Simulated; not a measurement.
# The cost of calculations on C2H2ClN

C2H2ClN has 6 atoms, and is taken here with a charge of +1 and with spin multiplicity 2. A run at the CCSD(T)/def2-TZVPP level (163 basis functions) took 53 s, on 2 threads of an Intel Xeon Platinum 8488C (Sapphire Rapids). Every run below took under five minutes.

Neighbour distances: C–Cl 1.78 Å, C–N 1.15 Å, C–C 1.45 Å, C–H 1.09 Å. Single points, run with an electronic-structure code. Settings: unrestricted. Hardware for each run: 2 threads of an Intel Xeon Platinum 8488C (Sapphire Rapids).

| Method | Basis | Energy (hartree) | Correlation energy (hartree) | Wall time | Notes |
| --- | --- | --- | --- | --- | --- |
| PBE-D4 | def2-TZVPP (163 functions) | −591.64422 | – | 13 s |  |
| r²SCAN-D4 | def2-TZVPP (163 functions) | −591.87535 | – | 29 s |  |
| B3LYP-D4 | def2-TZVPP (163 functions) | −592.00030 | – | 8.0 s |  |
| PBE0-D4 | def2-TZVPP (163 functions) | −591.66820 | – | 8.0 s |  |
| ωB97M-V | def2-TZVPP (163 functions) | −591.89925 | – | 22 s |  |
| B2PLYP | def2-TZVPP (163 functions) | −591.73516 | – | 20 s | 8 frozen orbitals |
| MP2 | def2-QZVPP (301 functions) | −591.20556 | −0.70055 | 2.0 min | 8 frozen orbitals |
| CCSD(T) | def2-TZVPP (163 functions) | −591.20573 | −0.71890 | 53 s | 8 frozen orbitals |

No ratio to PBE-D4/def2-TZVPP is drawn for the higher levels, because of different settings or searches for a lower state.

The CCSD(T)/def2-TZVPP run was launched with `dft run in.yaml --threads 2 --pin off --events-out ev --progress --plain --max-ram 4352MiB`.

Each time is the wall time of a single run on a host shared with other jobs, which makes it rough. The times of the program are those of a development build of December 2026. Unless noted, its times include a search for a lower state from other starts. Results belong to these settings; their convergence is not shown here.
